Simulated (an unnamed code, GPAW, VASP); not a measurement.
# The cost of calculations on AlAs

The system is a crystal of composition AlAs. A run at the G₀W₀+BSE@PBE level (2 atoms, 4×4×4 k mesh) finished in 10 s in VASP, with 4 MPI ranks on an Intel Xeon 6975P-C (Granite Rapids).

Cell: 2 atoms, space group F-43m, edges of 4.003 Å, angles of 60°, 22.67 Å³ per atom. Single points, run with VASP 6.6.1. Settings: no spin polarisation.

| Method | Basis | k mesh | Gap (eV) | Lowest direct exciton (eV) | Pressure (GPa) | Correlation energy (eV/atom) | Wall time | Hardware | Notes |
| --- | --- | --- | --- | --- | --- | --- | --- | --- | --- |
| PBE | PAW (Al, As), 520 eV | 7×7×7 | 1.54 | – | – | – | 12 s | 2 MPI ranks, Intel Xeon 6975P-C (Granite Rapids) | also bands on a path |
| LAK | PAW (Al, As), 520 eV | 7×7×7 | 2.24 | – | – | – | 44 s | 2 MPI ranks, Intel Xeon 6975P-C (Granite Rapids) | also bands on a path |
| TB-mBJ | PAW (Al, As), 520 eV | 7×7×7 | 2.26 | – | – | – | 23 s | 2 MPI ranks, Intel Xeon 6975P-C (Granite Rapids) | also bands on a path |
| HF | PAW (Al, As_d), 400 eV | 4×4×4 | 7.28 | – | 4.0 | – | 4.3 min | 1 MPI rank, Intel Xeon Platinum 8488C (Sapphire Rapids) | also fields on a grid |
| HSE06 | PAW (Al, As), 520 eV | 6×6×6 | 2.10 | – | 0.7 | – | 6.2 min | 4 MPI ranks, Intel Xeon 6975P-C (Granite Rapids) | PRECFOCK = Fast; also bands on a path |
| PBE0 | PAW (Al, As), 520 eV | 6×6×6 | 2.75 | – | 0.6 | – | 5.7 min | 4 MPI ranks, Intel Xeon 6975P-C (Granite Rapids) | PRECFOCK = Fast; also bands on a path |
| RPA@PBE | PAW (Al_GW, As_GW), 250 eV | 3×3×3 | – | – | – | −5.701 | 15 s | 4 MPI ranks, AMD EPYC 9R45 (Zen 5) | response to 167 eV, extrapolated; PRECFOCK = Fast |
| G₀W₀@LDA | PAW (Al_GW, As_GW), 450 eV | 4×4×4 | 1.89 | – | – | – | 37 s | 1 MPI rank, Intel Xeon 6975P-C (Granite Rapids) | 122 bands; screening to 110 eV; PRECFOCK = Fast |
| G₀W₀@PBE | PAW (Al_GW, As_GW), 520 eV | 5×5×5 | 2.32 | – | – | – | 8.1 min | 1 MPI rank, Intel Xeon 6975P-C (Granite Rapids) | 276 bands; screening to 260 eV; PRECFOCK = Fast |
| QSGW@PBE | PAW (Al_GW, As_GW), 300 eV | 4×4×4 | 2.58 | – | – | – | 6.5 min | 4 MPI ranks, Intel Xeon Platinum 8259CL (Cascade Lake) | 212 bands; screening to 160 eV; 5 iterations; PRECFOCK = Fast |
| G₀W₀+BSE@PBE | PAW (Al_GW, As_GW), 240 eV | 4×4×4 | 1.80 | 2.74 | – | – | 10 s | 4 MPI ranks, Intel Xeon 6975P-C (Granite Rapids) | 36 bands; screening to 100 eV; BSE over 4 filled and 4 empty bands; PRECFOCK = Fast in GW |

No ratio to PBE is drawn for the higher levels, because of different hardware or settings or possibly different loads on the hosts. From PBE to LAK the gap goes from 1.54 to 2.24 eV. The 1.89 eV of G₀W₀@LDA is a quasiparticle gap; its starting point has 1.30 eV. The exciton of G₀W₀+BSE@PBE is to be compared with that run's direct quasiparticle gap of 2.95 eV. The times of LAK, TB-mBJ, HF, HSE06 and PBE0 include a first step with PBE, which took 3.7 s, 4.2 s, 6.6 s, 2.8 s and 3.3 s. Of the 10 s for G₀W₀+BSE@PBE, the GW step itself took 4.4 s and the BSE step took 1.7 s. A busy host probably lengthened the runs of PBE, LAK and TB-mBJ.

The starting cell is the same as above. Relaxations of cell and atoms, run with the unnamed code. Settings: no spin polarisation.

| Method | Basis | k mesh | Relaxed volume (Å³/atom) | Gap (eV) | Notes |
| --- | --- | --- | --- | --- | --- |
| PBE | PAW, 420 eV | 8×8×8 | 23.49 | 1.50 | also fields on a grid |
| r²SCAN | PAW, 500 eV | 8×8×8 | 22.88 | 1.81 |  |
| HF | PAW, 420 eV | 4×4×4 | 23.76 | 7.52 |  |
| HSE06 | PAW, 420 eV | 4×4×4 | 23.02 | 2.11 |  |

No ratio to PBE is drawn for r²SCAN or HSE06, since the runs differ in hardware and settings.

Another cell: 2 atoms, space group F-43m, edges of 4.015 Å, angles of 60°, 22.88 Å³ per atom. Single points, computed with the unnamed code.

| Method | Basis | k mesh | Gap (eV) | Pressure (GPa) | Notes |
| --- | --- | --- | --- | --- | --- |
| PBE | PAW, 420 eV | 6×6×6 | 1.46 | 1.9 | no spin polarisation; also forces and stress |
| r²SCAN+SOC | fully relativistic PAW, 500 eV | 8×8×8 | 1.72 | 0.0 | noncollinear spin; also forces, stress and bands on a path |
| HSE06 | PAW, 420 eV | 6×6×6 | 2.09 | 0.2 | no spin polarisation; also forces, stress and bands on a path |
| G₀W₀@PBE | PAW, 420 eV | 6×6×6 | 2.20 | – | 486 empty bands; screening to 260 eV; contour deformation; no spin polarisation |

No ratio to PBE is drawn for r²SCAN+SOC, HSE06 or G₀W₀@PBE, since the runs differ in hardware and settings. The gap is 0.63 eV wider with HSE06 than with PBE. The 2.20 eV of G₀W₀@PBE is a quasiparticle gap; its starting point has 1.46 eV.

Cell: 2 atoms, space group F-43m, edges of 4.003 Å, angles of 60°, 22.67 Å³ per atom. Single points, run with GPAW 26.7.0. Settings: no spin polarisation.

| Method | Basis | k mesh | Gap (eV) | Pressure (GPa) | Notes |
| --- | --- | --- | --- | --- | --- |
| PBE | PAW, 600 eV | 8×8×8 | 1.43 | 2.9 | also stress |
| r²SCAN | PAW, 500 eV | 7×7×7 | 1.92 | – | also stress |
| HF | PAW, 450 eV | 4×4×4 | 7.56 | – |  |
| B3LYP | PAW, 450 eV | 4×4×4 | 2.76 | – |  |
| G₀W₀@PBE | PAW, 500 eV | 8×8×8 | 1.89 | – | screening to 80 eV; plasmon pole |

No ratio to PBE is drawn for r²SCAN, B3LYP or G₀W₀@PBE, since the runs differ in hardware and settings. The 1.89 eV of G₀W₀@PBE is a quasiparticle gap; its starting point has 1.43 eV.

Each step of the G₀W₀+BSE@PBE run was launched with `mpirun -np 4 vasp_std > vasp.out`.

Each time is the wall time of a single run on a shared host, where other jobs can slow it. The unnamed code was a development build of December 2026. Gaps are read on the k mesh, which can miss the band edges. The results hold for the settings shown, and need not be converged.
